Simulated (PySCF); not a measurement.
# Timings for C7H9N2: ωB97X and PBE0

C7H9N2 (SMILES C=Nc1ccc[n+](C)c1) has 18 atoms, and is taken here with a charge of +1 and with spin multiplicity 1. An NMR calculation at the PBE0/pcSseg-1 level (198 basis functions) took 33 s in PySCF, on 1 thread of an Intel Xeon Platinum 8375C (Ice Lake).

Neighbour distances: C–N 1.25 to 1.45 Å, C–C 1.38 to 1.41 Å, C–H 1.08 to 1.09 Å. NMR calculations with field gradients, run with PySCF 2.14.0 (with in-house routines). Settings: density fitting. Hardware for each run: 1 thread of an Intel Xeon Platinum 8375C (Ice Lake).

| Method | Basis | Mean C shielding (ppm) | Mean H shielding (ppm) | HOMO–LUMO gap (eV) | Wall time | Notes |
| --- | --- | --- | --- | --- | --- | --- |
| PBE0 | pcSseg-1 (198 functions) | 56.4 | 24.87 | 4.69 | 33 s | also a triplet excitation |
| ωB97X | 6-311G** (216 functions) | 62.1 | 25.31 | 8.85 | 54 s |  |

No cost ratio is given, since the runs differ in settings.

Times are wall-clock times, each measured once on a host shared with other jobs, which makes it rough. The results hold for the settings shown, and need not be converged.
